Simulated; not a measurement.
# Timings for W24Se47: PBE, HSE06 and more

The system is a supercell of composition W24Se47 with a charge of +2 per cell. A run at the HSE06 level (71 atoms, 1×1×1 shifted k mesh) finished in 2.3 min, on one NVIDIA H100 GPU and 4 threads of an AMD EPYC 7R13 (Zen 3), building on an earlier run.

Cell: 71 atoms, edges of 11.258, 11.258 and 12.826 Å, angles of 90°, 90° and 120°, 19.83 Å³ per atom. Single points with forces, computed with an electronic-structure code. Settings: spin-polarised; total moment held. Each one ran with one NVIDIA H100 GPU and 4 threads of an AMD EPYC 7R13 (Zen 3).

| Method | Basis | k mesh | Gap (eV) | Largest force (eV/Å) | Net moment (μB) | Wall time | Notes |
| --- | --- | --- | --- | --- | --- | --- | --- |
| PBE | PAW (an earlier set), 420 eV | 2×2×2 shifted | none | 0.250 | 2.00 | 46 s | started from an earlier run; also populations, field gradients and analysis of states |
| r²SCAN | PAW (an earlier set), 500 eV | 2×2×2 shifted | none | 0.391 | 2.00 | 42 s |  |
| HSE06 | PAW (an earlier set), 420 eV | 1×1×1 shifted | – | 0.594 | – | 2.3 min | started from an earlier run; also populations, field gradients and analysis of states |

No ratio to PBE is drawn for r²SCAN or HSE06, since the runs differ in settings. At one k point in this cell, the results of HSE06 may be off.

Each time is the wall time of a single run on a shared host, where other jobs can slow it. Other jobs may have used the GPU too. The program was a development build of December 2026, and later builds may differ in speed. With spin, its times can include a search for a lower state. The results hold for the settings shown, and need not be converged.
